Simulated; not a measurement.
# How long does CCSD(T) take for SiNH9O2?

SiNH9O2 has 13 atoms, and is taken here as neutral and with spin multiplicity 1. A run at the CCSD(T)/def2-TZVPP level (261 basis functions) took 73 s, on 8 threads of an Arm Neoverse V2. Every run below took under five minutes.

Neighbour distances: Si–N 1.73 Å, Si–H 1.48 to 1.49 Å, O–H 0.96 to 0.97 Å, N–H 1.01 Å. No bond of normal length joins SiNH5, H2O and H2O, which come within 1.89 Å. The geometry need not be a minimum. Single points, run with an electronic-structure code. Hardware for each run: 8 threads of an Arm Neoverse V2.

| Method | Basis | Energy (hartree) | Correlation energy (hartree) | HOMO–LUMO gap (eV) | Wall time | Notes |
| --- | --- | --- | --- | --- | --- | --- |
| BLYP-D4 | def2-TZVPP (261 functions) | −500.19258 | – | – | 0.85 s |  |
| PBE-D4 | def2-TZVPP (261 functions) | −499.85221 | – | – | 0.85 s |  |
| B97M-V | def2-TZVPP (261 functions) | −500.10475 | – | – | 3.1 s |  |
| r²SCAN-D4 | def2-TZVPP (261 functions) | −500.10267 | – | – | 1.6 s |  |
| HF | STO-3G (33 functions) | −492.18199 | – | – | 0.10 s |  |
| B3LYP-D4 | def2-TZVPP (261 functions) | −500.28525 | – | – | 1.1 s |  |
| PBE0-D4 | def2-TZVPP (261 functions) | −499.88911 | – | 7.64 | 1.1 s |  |
| ωB97M-V | def2-TZVPP (261 functions) | −500.12703 | – | – | 2.9 s |  |
| PBE-QIDH | def2-TZVPP (261 functions) | −499.77790 | – | – | 2.1 s | 8 frozen orbitals |
| MP2 | def2-QZVPP (511 functions) | −499.45202 | −0.95195 | – | 9.0 s | 8 frozen orbitals |
| RPA@PBE | def2-TZVPP (261 functions) | −499.87384 | −1.44277 | – | 2.5 s | 8 frozen orbitals |
| CCSD(T) | def2-TZVPP (261 functions) | −499.43350 | −0.95348 | – | 73 s | 8 frozen orbitals |

With matching settings and hardware, PBE-QIDH/def2-TZVPP took about 0.69 times as long as B97M-V/def2-TZVPP, RPA@PBE/def2-TZVPP about 0.81 times and CCSD(T)/def2-TZVPP about 23 times. A ratio under one can come from fewer iterations or a quieter host. No ratio to B97M-V/def2-TZVPP is drawn for MP2/def2-QZVPP, since the runs differ in settings.

The CCSD(T)/def2-TZVPP run was launched with `dft run in.yaml --threads 8 --pin off --events-out ev --progress --plain --max-ram 19148MiB`.

Times are wall-clock times, each measured once on a host shared with other jobs, which makes it rough. The times of the program are those of a development build of December 2026. Unless noted, its times include a search for a lower state from other starts. The results hold for the settings shown, and need not be converged.
